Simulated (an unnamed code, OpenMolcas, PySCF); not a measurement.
# How long does CCSD(T) take for CH7AlOSi?

CH7AlOSi (SMILES [CH3][AlH][O][SiH3]) has 11 atoms, and is taken here as neutral and with spin multiplicity 1. A run at the CCSD(T)/cc-pVDZ level (99 basis functions) needed 1.8 min in OpenMolcas, on 1 thread of an Intel Xeon 6975P-C (Granite Rapids).

Neighbour distances include: Si–O 1.62 Å, Al–O 1.69 Å, Al–C 1.94 Å, Si–H 1.49 Å. Single points, computed with OpenMolcas 26.06. Settings: cc-pVDZ (99 functions). Each run used 1 thread of an Intel Xeon 6975P-C (Granite Rapids).

| Method | Energy (hartree) | Correlation energy (hartree) | HOMO–LUMO gap (eV) | Dipole (D) | Wall time | Notes |
| --- | --- | --- | --- | --- | --- | --- |
| PBE | −649.08719 | – | 5.04 | 1.18 | 39 s | also forces |
| SVWN5 | −646.35160 | – | 4.91 | 1.18 | 28 s | also forces |
| TPSS | −649.60453 | – | 5.38 | 1.13 | 50 s | also forces |
| r²SCAN | −649.41524 | – | 5.72 | 1.18 | 47 s | also forces |
| HF | −647.74934 | – | 13.08 | 1.13 | 8.7 s | also forces |
| B3LYP | −649.58192 | – | 6.72 | 1.14 | 37 s | also forces |
| BHLYP | −649.47811 | – | 9.17 | 1.13 | 34 s | also forces |
| PBE0 | −649.16040 | – | 7.16 | 1.18 | 35 s | also forces |
| B2PLYP | −649.17048 | – | – | – | 26 s | 12 frozen orbitals |
| MP2 | −648.24505 | −0.49571 | – | – | 6.9 s | 12 frozen orbitals |
| CCSD(T) | −648.30978 | −0.56044 | – | – | 1.8 min | 12 frozen orbitals; Cholesky decomposition |

At the same numerical settings on the same kind of machine, r²SCAN took about 1.2 times as long as PBE, and PBE0 about 0.89 times. A ratio under one can come from fewer iterations or a quieter host. No ratio to PBE is drawn for B2PLYP, MP2 or CCSD(T), since the runs differ in settings.

The geometry is the same as above. Single points, computed with PySCF 2.14.0. Settings: cc-pVDZ (99 functions). Each one ran with 1 thread of an Arm Neoverse V1.

| Method | Energy (hartree) | Correlation energy (hartree) | HOMO–LUMO gap (eV) | Dipole (D) | Notes |
| --- | --- | --- | --- | --- | --- |
| PBE | −649.08719 | – | 5.04 | 1.18 |  |
| r²SCAN | −649.41522 | – | 5.72 | 1.18 |  |
| B3LYP | −649.58192 | – | 6.72 | 1.14 |  |
| CCSD(T) | −648.30978 | −0.56044 | – | – | 12 frozen orbitals |

The geometry is the same as above. Single points, run with the unnamed code. Settings: cc-pVDZ (99 functions). Hardware for each run: 1 thread of an Arm Neoverse V1.

| Method | Energy (hartree) | Correlation energy (hartree) | HOMO–LUMO gap (eV) | Notes |
| --- | --- | --- | --- | --- |
| PBE | −649.08719 | – | 5.03 |  |
| r²SCAN | −649.41522 | – | 5.72 |  |
| HF | −647.74934 | – | 13.08 |  |
| PBE0 | −649.16040 | – | 7.16 |  |
| B2PLYP | −649.17048 | – | – | 12 frozen orbitals |
| MP2 | −648.24505 | −0.49571 | – | 12 frozen orbitals |
| CCSD(T) | −648.30978 | −0.56044 | – | 12 frozen orbitals |

MP2 gives 88 % of the correlation energy of CCSD(T).

The CCSD(T) (OpenMolcas) run was launched with `pymolcas calc.input > calc.log`.

Times are wall-clock times, each measured once on a host shared with other jobs, which makes it rough. The results hold for the settings shown, and need not be converged.
